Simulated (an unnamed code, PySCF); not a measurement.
# Timings for C2HBrClF3: PBE, CCSD(T) and more

C2HBrClF3 (SMILES FC(Cl)C(F)(F)Br) has 8 atoms, and is taken here as neutral and with spin multiplicity 1. A run at the CCSD(T)/def2-TZVPP level (259 basis functions) needed 7.0 s in the unnamed code, on one NVIDIA H100 GPU and 2 threads of an AMD EPYC 7R13 (Zen 3).

Neighbour distances include: C–Br 1.94 Å, C–Cl 1.75 Å, C–F 1.33 to 1.35 Å, C–C 1.54 Å. Single points, computed with the unnamed code.

| Method | Basis | Energy (hartree) | Correlation energy (hartree) | HOMO–LUMO gap (eV) | Dipole (D) | Wall time | Hardware | Notes |
| --- | --- | --- | --- | --- | --- | --- | --- | --- |
| BLYP-D4 | def2-TZVPP (259 functions) | −3410.85432 | – | 5.53 | – | 3.5 s | 2 threads, AMD EPYC 7R13 (Zen 3) |  |
| revPBE-D4 | def2-TZVPP (259 functions) | −3410.46046 | – | 5.67 | – | 3.4 s | 2 threads, AMD EPYC 7R13 (Zen 3) |  |
| B97M-V | def2-TZVPP (259 functions) | −3410.17718 | – | 6.42 | – | 17 s | 2 threads, AMD EPYC 7R13 (Zen 3) |  |
| r²SCAN-D4 | def2-TZVPP (259 functions) | −3410.66130 | – | 6.19 | 1.29 | 8.0 s | 2 threads, AMD EPYC 7R13 (Zen 3) | also forces |
| HSE06-D4 | def2-TZVPP (259 functions) | −3410.03309 | – | 7.26 | – | 8.5 s | 2 threads, AMD EPYC 7R13 (Zen 3) |  |
| PBE0-D4 | def2-TZVPP (259 functions) | −3410.05232 | – | 8.05 | – | 8.0 s | 2 threads, AMD EPYC 7R13 (Zen 3) |  |
| ωB97X-V | def2-TZVPP (259 functions) | −3410.44284 | – | 12.77 | – | 16 s | 2 threads, AMD EPYC 7R13 (Zen 3) |  |
| B2PLYP | def2-TZVPP (259 functions) | −3410.12741 | – | – | – | 12 s | 2 threads, AMD EPYC 7R13 (Zen 3) | 19 frozen orbitals |
| MP2 | def2-QZVPP (474 functions) | −3408.74402 | −1.96387 | – | – | 4.6 s | 1 × NVIDIA H100 + 2 threads, AMD EPYC 7R13 (Zen 3) | 19 frozen orbitals |
| RPA@PBE | def2-TZVPP (259 functions) | −3408.92644 | −2.31845 | – | – | 10 s | 2 threads, AMD EPYC 7R13 (Zen 3) | 19 frozen orbitals |
| CCSD(T) | def2-TZVPP (259 functions) | −3408.31512 | −1.61295 | – | – | 7.0 s | 1 × NVIDIA H100 + 2 threads, AMD EPYC 7R13 (Zen 3) | 19 frozen orbitals |

On like hardware and at like settings, PBE0-D4/def2-TZVPP took about 2.3 times as long as BLYP-D4/def2-TZVPP, B2PLYP/def2-TZVPP about 3.5 times and RPA@PBE/def2-TZVPP about 2.9 times. No ratio to BLYP-D4/def2-TZVPP is drawn for r²SCAN-D4/def2-TZVPP, MP2/def2-QZVPP or CCSD(T)/def2-TZVPP, since the runs differ in hardware or settings.

Another geometry was used too. Neighbour distances include: C–Br 1.95 Å, C–Cl 1.77 Å, C–F 1.34 to 1.36 Å, C–C 1.54 Å. Single points, computed with PySCF 2.14.0. Settings: density fitting. Hardware for each run: 4 threads of an Intel Xeon Platinum 8488C (Sapphire Rapids).

| Method | Basis | Energy (hartree) | Correlation energy (hartree) | HOMO–LUMO gap (eV) | Dipole (D) | Notes |
| --- | --- | --- | --- | --- | --- | --- |
| PBE-D4 | def2-TZVPP (259 functions) | −3409.93154 | – | 5.53 | 1.03 |  |
| r²SCAN-D4 | def2-TZVPP (259 functions) | −3410.66209 | – | 6.08 | 1.10 |  |
| B3LYP-D4 | def2-TZVPP (259 functions) | −3410.91626 | – | 7.36 | 0.99 |  |
| B2PLYP | def2-TZVPP (259 functions) | −3410.12815 | – | – | – | 19 frozen orbitals |
| MP2 | cc-pVTZ (241 functions) | −3408.22222 | −1.48697 | – | – | 19 frozen orbitals |

The CCSD(T)/def2-TZVPP run was launched with `dft run in.yaml --threads 2 --pin off --events-out ev --progress --plain --max-ram 22528MiB --backend cuda --devices 0, --max-vram 18GiB`.

Times are wall-clock times, each measured once on a host shared with other jobs, which makes it rough. Other jobs may have used the GPU too. The unnamed code was a development build of December 2026, and later builds may differ in speed. Unless noted, its times include a search for a lower state from other starts. Results belong to these settings; their convergence is not shown here.
